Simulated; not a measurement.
# Timings for CdP4: PBE and r²SCAN

The system is a crystal of composition CdP4. A relaxation of cell and atoms at the r²SCAN level (10 atoms, 6×6×4 k mesh) finished in 79 s, on 4 threads of an Arm Neoverse V1. Every run below took under five minutes.

Starting cell: 10 atoms, space group P2_1/c, edges of 5.289, 5.172 and 7.650 Å, angles of 90°, 99.2° and 90°, 20.66 Å³ per atom. Relaxations of cell and atoms, computed with an electronic-structure code. Settings: a 6×6×4 k mesh; no spin polarisation.
- PBE (plane waves to 420 eV with PAW): 2.3 min on 1 thread of an Arm Neoverse V2; relaxed volume 21.11 Å³/atom, gap 0.49 eV
- r²SCAN (plane waves to 500 eV with PAW): 79 s on 4 threads of an Arm Neoverse V1; relaxed volume 20.70 Å³/atom, gap 0.65 eV

No ratio is drawn from the two times, since the runs differ in hardware and settings.

The r²SCAN run was launched with `dft run input.yaml --threads 4 --pin off --max-ram 8192MiB --backend cpu --events-out ev --progress --plain --runs-dir out`.

Each time is the wall time of a single run on a host shared with other jobs, which makes it rough. The times of the program are those of a development build of December 2026. Gaps are read on the k mesh, which can miss the band edges. Results belong to these settings; their convergence is not shown here.
